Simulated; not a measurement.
# What HF and CCSD(T) cost for VS

VS has 2 atoms, and is taken here with a charge of +1 and with spin multiplicity 1. A run at the CCSD(T)/def2-TZVPP level (106 basis functions) finished in 12 s, on one NVIDIA H100 GPU and 2 threads of an AMD EPYC 7R13 (Zen 3). Every run below took under five minutes.

Neighbour distances: V–S 2.01 Å. Single points, run with an electronic-structure code. Settings: def2-TZVPP (106 functions).
- HF (unrestricted): 66 s on 1 thread of an AMD EPYC 7R13 (Zen 3); energy −1340.14427 hartree
- CCSD(T) (14 frozen orbitals): 12 s on one NVIDIA H100 GPU and 2 threads of an AMD EPYC 7R13 (Zen 3); energy −1340.43930 hartree, correlation energy −0.37927 hartree

No cost ratio is given, since the runs differ in hardware and settings. ⟨S²⟩ of the unrestricted determinant reaches 1.87, against 0.00 for a pure spin state. The T1 diagnostic reaches 0.073, so coupled cluster is less dependable here than usual.

The CCSD(T) run was launched with `dft run in.yaml --threads 2 --pin off --events-out ev --progress --plain --max-ram 24576MiB --backend cuda --devices 0, --max-vram 18GiB`.

Times are wall-clock times, each measured once on a host shared with other jobs, which makes it rough. Other jobs may have used the GPU too. The program was a development build of December 2026, and later builds may differ in speed. Unless noted, its times include a search for a lower state from other starts. The results hold for the settings shown, and need not be converged.
